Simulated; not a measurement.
# What HF and r²SCAN cost for CH2KLiN

CH2KLiN has 6 atoms, and is taken here with a charge of −1 and with spin multiplicity 1. A run at the r²SCAN-D4/def2-SVPD level (95 basis functions) finished in 4.2 s, on 1 thread of an Arm Neoverse V1. Every run below took under ten seconds.

Neighbour distances include: K–N 2.49 Å, K–C 2.72 Å, K–Li 3.13 Å, C–N 1.17 Å. Single points, computed with an electronic-structure code. Hardware for each run: 1 thread of an Arm Neoverse V1.

| Method | Basis | Energy (hartree) | Wall time | Notes |
| --- | --- | --- | --- | --- |
| r²SCAN-D4 | def2-SVPD (95 functions) | −701.21797 | 4.2 s | no search from other starts |
| HF | STO-3G (30 functions) | −692.56318 | 0.18 s |  |

No ratio is drawn from the two times, since the runs differ in settings.

The r²SCAN-D4/def2-SVPD run was launched with `dft run input.yaml --threads 1 --pin off --max-ram 2610MiB --events-out events.jsonl --progress --plain --runs-dir runs`.

Times are wall-clock times, each measured once on a shared host, where other jobs can slow it. The program was a development build of December 2026, and later builds may differ in speed. Unless noted, its times include a search for a lower state from other starts. The results hold for the settings shown, and need not be converged.
